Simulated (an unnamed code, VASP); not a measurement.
Mg16HS16: results and run times by method

The system is a supercell of composition Mg16HS16 with a charge of −1 per cell. A run at the r²SCANh level (33 atoms, 1×1×1 k mesh) needed 6.2 min in VASP, on one NVIDIA H100 GPU and 1 MPI rank on an AMD EPYC 7R13 (Zen 3).

Cell: 33 atoms, edges of 9.807 Å, angles of 109.5°, 22.00 Å³ per atom. Single point with forces and stress, run with VASP 6.6.1. Settings: plane waves to 520 eV with PAW (H, Mg, S); a 1×1×1 k mesh; no spin polarisation. r²SCANh (PRECFOCK = Fast) took 6.2 min on one NVIDIA H100 GPU and 1 MPI rank on an AMD EPYC 7R13 (Zen 3). Result: largest force 0.022 eV/Å.

The time of r²SCANh includes a first step with PBE, which took 43 s.

Another structure of this composition, at the start: 33 atoms, edges of 9.058 Å, angles of 109.5°, 17.34 Å³ per atom. Relaxation of the atoms, computed with the unnamed code. Further output: fields on a grid. Settings: plane waves to 420 eV with PAW; a 2×2×2 shifted k mesh; no spin polarisation; PBE. Result: gap 2.19 eV.

Each step of the r²SCANh run was launched with:
    mpirun -np 1 vasp_gam > vasp.out

Each time is the wall time of a single run on a host shared with other jobs, which makes it rough. Other jobs may have used the GPU too. The unnamed code was a development build of December 2026. Gaps lie between the cell's highest filled and lowest empty level on the k mesh. The 1×1×1 mesh is coarse, and a denser one would cost more. Results belong to these settings; their convergence is not shown here.
